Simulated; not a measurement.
# Be3O3 at 6 levels of theory: results, times and hardware

Be3O3 has 6 atoms, and is taken here as neutral and with spin multiplicity 1. A run at the CCSD(T)/def2-TZVPP level (150 basis functions) finished in 18 s, on 4 threads of an Intel Xeon Platinum 8488C (Sapphire Rapids), building on an earlier run. Every run below took under a minute.

Neighbour distances: O–O 1.47 Å, Be–O 1.52 Å, Be–Be 2.05 Å. Single points, run with an electronic-structure code. Settings: no search from other starts; started from an earlier run. Hardware for each run: 4 threads of an Intel Xeon Platinum 8488C (Sapphire Rapids).
- PBE-D4 (def2-TZVP, 150 functions; also forces): 1.4 s; energy −269.52378 hartree, HOMO–LUMO gap 1.60 eV, dipole 3.94 D
- revPBE-D4 (def2-TZVP, 150 functions): 0.90 s; energy −269.77476 hartree, HOMO–LUMO gap 1.67 eV
- r²SCAN-D4 (def2-TZVP, 150 functions): 1.7 s; energy −269.68964 hartree, HOMO–LUMO gap 2.06 eV
- LC-ωPBE (def2-TZVP, 150 functions): 1.7 s; energy −269.61330 hartree, HOMO–LUMO gap 7.75 eV
- PBE0-D4 (def2-TZVP, 150 functions): 1.2 s; energy −269.50774 hartree, HOMO–LUMO gap 3.33 eV
- CCSD(T) (def2-TZVPP, 150 functions; 3 frozen orbitals): 18 s; energy −269.35345 hartree, correlation energy −0.97134 hartree

No ratio to PBE-D4/def2-TZVP is drawn for the higher levels, since the runs differ in settings.

The CCSD(T)/def2-TZVPP run was launched with `dft run in.yaml --threads 4 --pin off --events-out ev --progress --plain --max-ram 3916MiB`.

Each time is the wall time of a single run on a shared host, where other jobs can slow it. The times of the program are those of a development build of December 2026. Results belong to these settings; their convergence is not shown here.
